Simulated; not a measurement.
AlB3 at 3 levels of theory: results, times and hardware

AlB3 has 4 atoms, and is taken here as neutral and with spin multiplicity 1. A run at the PBE0-D4/def2-TZVP level (130 basis functions) needed 0.80 s, on 4 threads of an Arm Neoverse V1, building on an earlier run. Every run below took under ten seconds.

Neighbour distances: Al–B 2.14 Å, B–B 1.52 to 1.57 Å. Single points, run with an electronic-structure code. Settings: def2-TZVP (130 functions); no search from other starts; started from an earlier run. Hardware for each run: 4 threads of an Arm Neoverse V1.

Method     Energy (hartree)  HOMO–LUMO gap (eV)  Wall time
PBE-D4     −316.53267        1.37                0.75 s
r²SCAN-D4  −316.69261        1.52                1.6 s
PBE0-D4    −316.54884        2.81                0.80 s

No ratio to PBE-D4 is drawn for r²SCAN-D4 or PBE0-D4, because of a start from an earlier run.

The PBE0-D4 run was launched with:
    dft run in.yaml --threads 4 --pin off --events-out ev --progress --plain --max-ram 3916MiB

Times are wall-clock times, each measured once on a shared host, where other jobs can slow it. The times of the program are those of a development build of December 2026. The results hold for the settings shown, and need not be converged.
